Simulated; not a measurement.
What PBE and RPA@PBE cost for Nb4

Nb4 has 4 atoms, and is taken here as neutral and with spin multiplicity 3, which need not be its ground state. A run at the RPA@PBE/def2-TZVP level (160 basis functions) took 10 s, on 4 threads of an Arm Neoverse V2, building on an earlier run. Every run below took under five minutes.

Neighbour distances: Nb–Nb 2.46 to 2.84 Å. Single points, computed with an electronic-structure code. Settings: unrestricted; no search from other starts. Hardware for each run: 4 threads of an Arm Neoverse V2.

Method      Basis                      Energy (hartree)  Correlation energy (hartree)  Wall time  Notes
BLYP-D4     def2-TZVP (160 functions)  −227.70355        –                             7.0 s      core potential; started from an earlier run
PBE-D4      def2-TZVP (160 functions)  −227.89983        –                             6.5 s      core potential; started from an earlier run
r²SCAN-D4   def2-TZVP (160 functions)  −227.86557        –                             45 s       core potential; started from an earlier run
HF          STO-3G (108 functions)     −14863.82455      –                             16 s
B3LYP-D4    def2-TZVP (160 functions)  −227.80880        –                             20 s       core potential; started from an earlier run
PBE0-D4     def2-TZVP (160 functions)  −227.68318        –                             23 s       core potential; started from an earlier run
r²SCAN0-D4  def2-TZVP (160 functions)  −227.63322        –                             65 s       core potential; started from an earlier run
B2PLYP      def2-TZVP (160 functions)  −227.36960        –                             49 s       no frozen orbitals; core potential; started from an earlier run
RPA@PBE     def2-TZVP (160 functions)  −227.28096        −2.30172                      10 s       no frozen orbitals; core potential; started from an earlier run

No ratio to PBE-D4/def2-TZVP is drawn for the higher levels, because of a start from an earlier run. ⟨S²⟩ of the unrestricted determinant reaches 7.13, against 2.00 for a pure spin state.

The RPA@PBE/def2-TZVP run was launched with:
    dft run in.yaml --threads 4 --pin off --events-out ev --progress --plain --max-ram 3916MiB

Each time is the wall time of a single run on a host shared with other jobs, which makes it rough. The program was a development build of December 2026, and later builds may differ in speed. The results hold for the settings shown, and need not be converged.
